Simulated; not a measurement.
How long does PBE0 take for C3H6BN?

C3H6BN has 11 atoms, and is taken here with a charge of +1 and with spin multiplicity 2. A run at the PBE0-D4/def2-TZVP level (191 basis functions) took 3.9 s, on 4 threads of an Arm Neoverse V2, building on an earlier run. Every run below took under ten seconds.

Neighbour distances: C–N 1.18 Å, B–C 1.56 to 1.57 Å, C–H 1.11 to 1.12 Å. Single points, computed with an electronic-structure code. Settings: def2-TZVP (191 functions); unrestricted; no search from other starts; started from an earlier run. Hardware for each run: 4 threads of an Arm Neoverse V2.

Method     Energy (hartree)  Wall time
PBE-D4     −196.94376        2.6 s
r²SCAN-D4  −197.08216        6.5 s
PBE0-D4    −196.94973        3.9 s

No ratio to PBE-D4 is drawn for r²SCAN-D4 or PBE0-D4, because of a start from an earlier run.

The PBE0-D4 run was launched with:
    dft run in.yaml --threads 4 --pin off --events-out ev --progress --plain --max-ram 3916MiB

Times are wall-clock times, each measured once on a shared host, where other jobs can slow it. The times of the program are those of a development build of December 2026. Results belong to these settings; their convergence is not shown here.
